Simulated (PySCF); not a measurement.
# Timings for CHCuP: ωB97X and PBE0

CHCuP has 4 atoms, and is taken here with a charge of +1 and with spin multiplicity 1. A run at the PBE0-D3(BJ)/def2-TZVPP level (151 basis functions) needed 7.1 s in PySCF, on 1 thread of an Arm Neoverse N1. Every run below took under ten seconds.

Neighbour distances: Cu–P 2.37 Å, Cu–C 2.01 Å, C–P 1.58 Å, C–H 1.09 Å. Single point, run with PySCF 2.14.0 (with in-house routines). Settings: def2-TZVPP (151 functions); density fitting. PBE0-D3(BJ) took 7.1 s on 1 thread of an Arm Neoverse N1. Result: energy −2019.87914 hartree, HOMO–LUMO gap 5.51 eV.

Neighbour distances: Cu–P 2.37 Å, Cu–C 2.01 Å, C–P 1.58 Å, C–H 1.09 Å. Single point, computed with PySCF 2.14.0 (with in-house routines). Settings: def2-TZVP (119 functions); density fitting. ωB97X-D3(BJ) took 6.0 s on 1 thread of an Arm Neoverse N1. Result: energy −2020.29140 hartree, HOMO–LUMO gap 9.95 eV.

Times are wall-clock times, each measured once on a shared host, where other jobs can slow it. The results hold for the settings shown, and need not be converged.
